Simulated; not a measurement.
# What HF and r²SCAN cost for C3FZn

C3FZn has 5 atoms, and is taken here with a charge of −1 and with spin multiplicity 1. A run at the r²SCAN-D4/def2-SVPD level (117 basis functions) needed 1.6 s, on 2 threads of an Arm Neoverse V2. Every run below took under ten seconds.

Neighbour distances: Zn–C 2.01 Å, C–F 1.47 Å, C–C 1.28 to 1.34 Å. Single points, computed with an electronic-structure code. Each run used 2 threads of an Arm Neoverse V2.

| Method | Basis | Energy (hartree) | Wall time | Notes |
| --- | --- | --- | --- | --- |
| r²SCAN-D4 | def2-SVPD (117 functions) | −1992.88064 | 1.6 s | no search from other starts |
| HF | STO-3G (38 functions) | −1967.10993 | 1.1 s |  |

No cost ratio is given, since the runs differ in settings.

The r²SCAN-D4/def2-SVPD run was launched with `dft run input.yaml --threads 2 --pin off --max-ram 4350MiB --events-out events.jsonl --progress --plain --runs-dir runs`.

Each time is the wall time of a single run on a shared host, where other jobs can slow it. The program was a development build of December 2026, and later builds may differ in speed. Unless noted, its times include a search for a lower state from other starts. The results hold for the settings shown, and need not be converged.
